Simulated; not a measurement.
# How long does r²SCAN50 take for CH4S3?

CH4S3 has 8 atoms, and is taken here with a charge of +1 and with spin multiplicity 2. A run at the r²SCAN50-D3(BJ)-ATM/def2-TZVP level (166 basis functions) needed 38 s, on 2 threads of an Arm Neoverse V1.

Neighbour distances: S–S 2.03 to 2.06 Å, C–S 1.80 Å, S–H 1.35 Å, C–H 1.09 Å. Single point, run with an electronic-structure code. Settings: STO-3G (36 functions); unrestricted. LDA took 1.4 s on 2 threads of an Arm Neoverse V1. Result: energy −1216.54955 hartree.

Another geometry was used too. Neighbour distances: S–S 1.90 to 2.15 Å, C–S 1.87 Å, S–H 1.44 Å, C–H 0.96 to 1.07 Å. No bond of normal length joins CH3S3 and H, which come within 1.39 Å. The geometry need not be a minimum. Single point with forces, run with an electronic-structure code. Settings: def2-TZVP (166 functions); unrestricted. r²SCAN50-D3(BJ)-ATM took 38 s on 2 threads of an Arm Neoverse V1. Result: energy −1234.60242 hartree.

The r²SCAN50-D3(BJ)-ATM/def2-TZVP run was launched with `dft run in.yaml --threads 2 --pin off --events-out ev --progress --plain --max-ram 4352MiB`.

Times are wall-clock times, each measured once on a host shared with other jobs, which makes it rough. The program was a development build of December 2026, and later builds may differ in speed. Unless noted, its times include a search for a lower state from other starts. Results belong to these settings; their convergence is not shown here.
